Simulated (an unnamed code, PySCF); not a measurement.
# What CCSD(T) cost for C4H3FN2

C4H3FN2 (SMILES Fc1ccncn1) has 10 atoms, and is taken here as neutral and with spin multiplicity 1. A run at the CCSD(T)/def2-SVP level (113 basis functions) needed 19 s in the unnamed code, on 2 threads of an Arm Neoverse V1.

Neighbour distances: C–F 1.33 Å, C–N 1.31 to 1.33 Å, C–C 1.39 Å, C–H 1.08 Å. NMR calculations with field gradients, computed with PySCF 2.14.0 (with in-house routines). Settings: density fitting. Each one ran with 1 thread of an AMD EPYC 7B13 (Zen 3).

| Method | Basis | Mean C shielding (ppm) | Mean H shielding (ppm) | HOMO–LUMO gap (eV) | Notes |
| --- | --- | --- | --- | --- | --- |
| LDA | def2-SVP (113 functions) | 44.3 | 23.16 | 3.79 | also a triplet excitation and fields on a grid |
| PBE0 | pcSseg-1 (134 functions) | 30.5 | 23.27 | 6.54 |  |

Another geometry was used too. Neighbour distances: C–F 1.34 Å, C–N 1.32 to 1.35 Å, C–C 1.40 Å, C–H 1.10 to 1.11 Å. Single points, run with the unnamed code. Each run used 2 threads of an Arm Neoverse V1.

| Method | Basis | Energy (hartree) | Correlation energy (hartree) | Wall time | Notes |
| --- | --- | --- | --- | --- | --- |
| MP2 | def2-TZVPP (259 functions) | −362.94048 | −1.25122 | 8.7 s | 7 frozen orbitals |
| CCSD(T) | def2-SVP (113 functions) | −362.34083 | −1.07386 | 19 s | 7 frozen orbitals |

No ratio is drawn from the two times, since the runs differ in settings.

Neighbour distances: C–F 1.33 Å, C–N 1.31 to 1.33 Å, C–C 1.39 Å, C–H 1.08 Å. Single point, run with the unnamed code. Settings: def2-SVP (113 functions); no search from other starts. r²SCAN-D4 took 2.0 s on 2 threads of an Arm Neoverse V1. Result: energy −363.10853 hartree, HOMO–LUMO gap 4.41 eV.

The CCSD(T)/def2-SVP run was launched with `dft run input.yaml --threads 2 --pin off --max-ram 5220MiB --events-out events.jsonl --progress --plain --runs-dir runs`.

Times are wall-clock times, each measured once on a shared host, where other jobs can slow it. The unnamed code was a development build of December 2026, and later builds may differ in speed. Unless noted, its times include a search for a lower state from other starts. Results belong to these settings; their convergence is not shown here.
